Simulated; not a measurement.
# What PBE and CCSD(T) cost for C2H10Si3

C2H10Si3 (SMILES [SiH3]C=C([SiH3])[SiH3]) has 15 atoms, and is taken here as neutral and with spin multiplicity 1. A run at the CCSD(T)/def2-TZVPP level (328 basis functions) finished in 7.0 s, on one NVIDIA H100 GPU and 2 threads of an AMD EPYC 7R13 (Zen 3). Every run below took under ten seconds.

Neighbour distances: Si–C 1.87 to 1.88 Å, C–C 1.35 Å, Si–H 1.49 Å, C–H 1.09 Å. Single points, run with an electronic-structure code. Each one ran with one NVIDIA H100 GPU and 2 threads of an AMD EPYC 7R13 (Zen 3).

| Method | Basis | Energy (hartree) | Correlation energy (hartree) | HOMO–LUMO gap (eV) | Dipole (D) | Wall time | Notes |
| --- | --- | --- | --- | --- | --- | --- | --- |
| PBE-D4 | def2-TZVPP (328 functions) | −950.15295 | – | 4.32 | 0.31 | 3.7 s | also forces |
| r²SCAN-D4 | def2-TZVPP (328 functions) | −950.58811 | – | 4.68 | 0.33 | 2.5 s | also forces |
| B3LYP-D4 | def2-TZVPP (328 functions) | −950.81892 | – | 6.08 | 0.33 | 2.5 s | also forces |
| PBE0-D4 | def2-TZVPP (328 functions) | −950.25657 | – | 6.43 | – | 2.3 s |  |
| ωB97X-V | def2-TZVPP (328 functions) | −950.56190 | – | 10.90 | – | 3.2 s |  |
| B2PLYP | def2-TZVPP (328 functions) | −950.27511 | – | – | – | 2.3 s | 17 frozen orbitals |
| MP2 | def2-QZVPP (624 functions) | −949.16875 | −0.75435 | – | – | 7.0 s | 17 frozen orbitals |
| CCSD(T) | def2-TZVPP (328 functions) | −949.19974 | −0.81601 | – | – | 7.0 s | 17 frozen orbitals |

No ratio to PBE-D4/def2-TZVPP is drawn for the higher levels, because of different settings or a GPU on a shared host.

The CCSD(T)/def2-TZVPP run was launched with `dft run in.yaml --threads 2 --pin off --events-out ev --progress --plain --max-ram 22528MiB --backend cuda --devices 0, --max-vram 18GiB`.

Times are wall-clock times, each measured once on a shared host, where other jobs can slow it. Other jobs may have used the GPU too. The times of the program are those of a development build of December 2026. Unless noted, its times include a search for a lower state from other starts. The results hold for the settings shown, and need not be converged.
